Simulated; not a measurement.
# How long does HSE06 take for CuSi7O16?

The system is a supercell of composition CuSi7O16 with a charge of −1 per cell. A run at the HSE06 level (24 atoms, 1×1×1 shifted k mesh) finished in 36 s, on 8 threads of an Arm Neoverse V1, building on an earlier run.

Cell: 24 atoms, edges of 8.726, 8.726 and 7.186 Å, angles of 65.7°, 65.7° and 48.6°, 15.27 Å³ per atom. Single points with forces, computed with an electronic-structure code. Settings: a 1×1×1 shifted k mesh; no spin polarisation. Hardware for each run: 8 threads of an Arm Neoverse V1.

| Method | Basis | Gap (eV) | Largest force (eV/Å) | Wall time | Notes |
| --- | --- | --- | --- | --- | --- |
| PBE | PAW (an earlier set), 550 eV | 0.01 | 0.019 | 9.1 s |  |
| r²SCAN | PAW (an earlier set), 500 eV | 0.01 | 0.380 | 12 s |  |
| HSE06 | PAW (an earlier set), 420 eV | 1.87 | 0.541 | 36 s | started from an earlier run; also populations and analysis of states |

No ratio to PBE is drawn for r²SCAN or HSE06, since the runs differ in settings.

The HSE06 run was launched with `dft run input.yaml --threads 8 --pin off --max-ram 19783MiB --backend cpu --events-out ev --progress --plain --runs-dir out`.

Each time is the wall time of a single run on a host shared with other jobs, which makes it rough. The times of the program are those of a development build of December 2026. Gaps lie between the cell's highest filled and lowest empty level on the k mesh. The 1×1×1 mesh is coarse, and a denser one would cost more. The results hold for the settings shown, and need not be converged.
